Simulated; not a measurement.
How long does CCSD(T) take for C2H4Se?

C2H4Se (SMILES CC=[Se]) has 7 atoms, and is taken here as neutral and with spin multiplicity 1. A run at the CCSD(T)/def2-TZVPP level (166 basis functions) needed 1.7 min, on 2 threads of an AMD EPYC. Every run below took under five minutes.

Neighbour distances: C–Se 1.75 Å, C–C 1.48 Å, C–H 1.09 to 1.10 Å. Single points, computed with an electronic-structure code. Each run used 2 threads of an AMD EPYC.

Method     Basis                       Energy (hartree)  Correlation energy (hartree)  HOMO–LUMO gap (eV)  Dipole (D)  Wall time  Notes
LDA        def2-TZVPP (166 functions)  −2476.00233       –                             1.75                –           2.5 s
revPBE-D4  def2-TZVPP (166 functions)  −2479.96755       –                             1.83                –           4.1 s
B97M-V     def2-TZVPP (166 functions)  −2479.73492       –                             2.35                –           16 s
r²SCAN-D4  def2-TZVPP (166 functions)  −2480.11070       –                             2.11                2.56        9.5 s      also forces
HSE06-D4   def2-TZVPP (166 functions)  −2479.78953       –                             3.06                –           8.0 s
PBE0-D4    def2-TZVPP (166 functions)  −2479.79150       –                             3.84                –           6.5 s
ωB97X-V    def2-TZVPP (166 functions)  −2479.92332       –                             8.31                –           15 s
B2PLYP     def2-TZVPP (166 functions)  −2479.72004       –                             –                   –           14 s       11 frozen orbitals
MP2        def2-QZVPP (323 functions)  −2478.88830       −0.93204                      –                   –           46 s       11 frozen orbitals
RPA@PBE    def2-TZVPP (166 functions)  −2478.83890       −0.97187                      –                   –           19 s       11 frozen orbitals
CCSD(T)    def2-TZVPP (166 functions)  −2478.56369       −0.65849                      –                   –           1.7 min    11 frozen orbitals

With matching settings and hardware, B2PLYP/def2-TZVPP took about 5.5 times as long as LDA/def2-TZVPP, RPA@PBE/def2-TZVPP about 7.3 times and CCSD(T)/def2-TZVPP about 41 times. No ratio to LDA/def2-TZVPP is drawn for r²SCAN-D4/def2-TZVPP or MP2/def2-QZVPP, since the runs differ in settings.

Neighbour distances at the start: C–Se 1.77 Å, C–C 1.49 Å, C–H 1.11 Å. Geometry optimisations, computed with an electronic-structure code.

Method     Basis                       Energy (hartree)  Dipole (D)  Wall time  Hardware                                                 Notes
PBE-D4     def2-SVP (80 functions)     −2479.32557       2.22        2.8 s      2 threads, Intel Xeon Platinum 8488C (Sapphire Rapids)
r²SCAN-D4  def2-TZVPP (166 functions)  −2480.11075       2.58        27 s       4 threads, Intel Xeon at 2.5 GHz (Skylake/Cascade Lake)
HF         def2-SVP (80 functions)     −2477.52012       2.66        5.6 s      2 threads, Intel Xeon Platinum 8488C (Sapphire Rapids)
B3LYP-D4   def2-TZVPP (166 functions)  −2480.22055       2.42        29 s       4 threads, Intel Xeon at 2.5 GHz (Skylake/Cascade Lake)
B2PLYP     def2-TZVPP (166 functions)  −2479.72019       –           44 s       4 threads, Arm Neoverse V1                               11 frozen orbitals

No ratio to PBE-D4/def2-SVP is drawn for r²SCAN-D4/def2-TZVPP, B3LYP-D4/def2-TZVPP or B2PLYP/def2-TZVPP, since the runs differ in hardware and settings.

The CCSD(T)/def2-TZVPP run was launched with:
    dft run in.yaml --threads 2 --pin off --events-out ev --progress --plain --max-ram 4352MiB

Times are wall-clock times, each measured once on a host shared with other jobs, which makes it rough. The program was a development build of December 2026, and later builds may differ in speed. Unless noted, its times include a search for a lower state from other starts. Results belong to these settings; their convergence is not shown here.
